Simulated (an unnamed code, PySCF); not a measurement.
How long does CCSD(T) take for C5H13B?

C5H13B (SMILES CBC(C)(C)C) has 19 atoms, and is taken here as neutral and with spin multiplicity 1. A run at the CCSD(T)/def2-SVP level (149 basis functions) took 29 s in the unnamed code, on 4 threads of an Arm Neoverse V1.

Neighbour distances: C–C 1.54 to 1.55 Å, B–C 1.56 to 1.58 Å, C–H 1.10 to 1.11 Å, B–H 1.21 Å. Single points, computed with the unnamed code. Each run used 4 threads of an Arm Neoverse V1.

Method   Basis                       Energy (hartree)  Correlation energy (hartree)  Wall time  Notes
MP2      def2-TZVPP (368 functions)  −222.66235        −0.99365                      8.4 s      6 frozen orbitals
CCSD(T)  def2-SVP (149 functions)    −222.35835        −0.92662                      29 s       6 frozen orbitals

No cost ratio is given, since the runs differ in settings.

Another geometry was used too. Neighbour distances: C–C 1.53 to 1.54 Å, B–C 1.57 to 1.59 Å, C–H 1.09 Å, B–H 1.17 Å. NMR calculation with field gradients, computed with PySCF 2.14.0 (with in-house routines). Settings: pcSseg-1 (167 functions); density fitting; PBE0. Result: mean C shielding 161.9 ppm, mean H shielding 30.23 ppm, HOMO–LUMO gap 7.13 eV.

Another geometry was used too. Neighbour distances: C–C 1.53 to 1.54 Å, B–C 1.57 to 1.60 Å, C–H 1.09 Å, B–H 1.17 Å. Single point, computed with the unnamed code. Settings: def2-SVP (149 functions); no search from other starts. r²SCAN-D4 took 1.9 s on 4 threads of an Arm Neoverse V1. Result: energy −222.88983 hartree.

The CCSD(T)/def2-SVP run was launched with:
    dft run input.yaml --threads 4 --pin off --max-ram 7830MiB --events-out events.jsonl --progress --plain --runs-dir runs

Each time is the wall time of a single run on a shared host, where other jobs can slow it. The unnamed code was a development build of December 2026, and later builds may differ in speed. Unless noted, its times include a search for a lower state from other starts. The results hold for the settings shown, and need not be converged.
